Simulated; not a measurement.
# C2H6BrSi2 at 2 levels of theory: results, times and hardware

C2H6BrSi2 (SMILES CC[Si+]=[SiH]Br) has 11 atoms, and is taken here with a charge of +1 and with spin multiplicity 1. A run at the r²SCAN-D4/def2-SVP level (126 basis functions) finished in 2.2 s, on 2 threads of an AMD EPYC 7R43 (Zen 3). Every run below took under ten seconds.

Neighbour distances include: Si–Br 2.23 Å, Si–Si 2.32 Å, Si–C 1.93 Å, C–C 1.53 Å. Single points, run with an electronic-structure code. Each one ran with 2 threads of an AMD EPYC 7R43 (Zen 3).

| Method | Basis | Energy (hartree) | Wall time | Notes |
| --- | --- | --- | --- | --- |
| r²SCAN-D4 | def2-SVP (126 functions) | −3231.98448 | 2.2 s | no search from other starts |
| HF | STO-3G (52 functions) | −3193.98965 | 0.30 s |  |

No ratio is drawn from the two times, since the runs differ in settings.

The r²SCAN-D4/def2-SVP run was launched with `dft run input.yaml --threads 2 --pin off --max-ram 4350MiB --events-out events.jsonl --progress --plain --runs-dir runs`.

Each time is the wall time of a single run on a shared host, where other jobs can slow it. The times of the program are those of a development build of December 2026. Unless noted, its times include a search for a lower state from other starts. The results hold for the settings shown, and need not be converged.
